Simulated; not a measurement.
# What r²SCAN and CCSD(T) cost for C6H8F

C6H8F (SMILES C[C+]1C=CC(F)C1) has 15 atoms, and is taken here with a charge of +1 and with spin multiplicity 1. A run at the CCSD(T)/def2-SVP level (138 basis functions) finished in 26 s, on 4 threads of an Arm Neoverse V1. Every run below took under a minute.

Neighbour distances: C–F 1.36 Å, C–C 1.37 to 1.54 Å, C–H 1.09 to 1.11 Å. Single points, run with an electronic-structure code. Each run used 4 threads of an Arm Neoverse V1.
- MP2 (def2-TZVPP, 329 functions; 7 frozen orbitals): 7.8 s; energy −332.34386 hartree, correlation energy −1.18744 hartree
- CCSD(T) (def2-SVP, 138 functions; 7 frozen orbitals): 26 s; energy −331.82942 hartree, correlation energy −1.05499 hartree

No cost ratio is given, since the runs differ in settings.

Another geometry was used too. Neighbour distances: C–F 1.35 Å, C–C 1.36 to 1.54 Å, C–H 1.08 to 1.11 Å. Single point, run with an electronic-structure code. Settings: def2-SVP (138 functions); no search from other starts. r²SCAN-D4 took 1.8 s on 4 threads of an Arm Neoverse V1. Result: energy −332.55406 hartree.

The CCSD(T)/def2-SVP run was launched with `dft run input.yaml --threads 4 --pin off --max-ram 7830MiB --events-out events.jsonl --progress --plain --runs-dir runs`.

Times are wall-clock times, each measured once on a host shared with other jobs, which makes it rough. The times of the program are those of a development build of December 2026. Unless noted, its times include a search for a lower state from other starts. Results belong to these settings; their convergence is not shown here.
